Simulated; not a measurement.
# HfReSi: results and run times by method

The system is a crystal of composition HfReSi. A run at the r²SCAN level (9 atoms, 6×6×10 k mesh) took 2.9 min, on 2 threads of an Intel Xeon Platinum 8259CL (Cascade Lake).

Cell: 9 atoms, space group P-62m, edges of 6.967, 6.967 and 3.405 Å, angles of 90°, 90° and 120°, 15.90 Å³ per atom. Single points with forces and stress, run with an electronic-structure code. Settings: no spin polarisation.

| Method | Basis | k mesh | Gap (eV) | Pressure (GPa) | Largest force (eV/Å) | Wall time | Hardware | Notes |
| --- | --- | --- | --- | --- | --- | --- | --- | --- |
| PBE | PAW, 420 eV | 3×3×6 | none | −0.1 | 0.057 | 16 s | 1 thread, Arm Neoverse V1 |  |
| PBEsol | PAW, 500 eV | 6×6×10 | none | −6.3 | 0.106 | 2.4 min | 2 threads, Intel Xeon Platinum 8259CL (Cascade Lake) | also Bader charges and fields on a grid |
| r²SCAN | PAW, 500 eV | 6×6×10 | none | −3.6 | 0.127 | 2.9 min | 2 threads, Intel Xeon Platinum 8259CL (Cascade Lake) | also Bader charges and fields on a grid |

No ratio to PBE is drawn for r²SCAN, since the runs differ in hardware and settings.

The r²SCAN run was launched with `dft run input.yaml --threads 2 --pin off --max-ram 4096MiB --backend cpu --events-out ev --progress --plain --runs-dir out`.

Each time is the wall time of a single run on a shared host, where other jobs can slow it. The program was a development build of December 2026, and later builds may differ in speed. The results hold for the settings shown, and need not be converged.
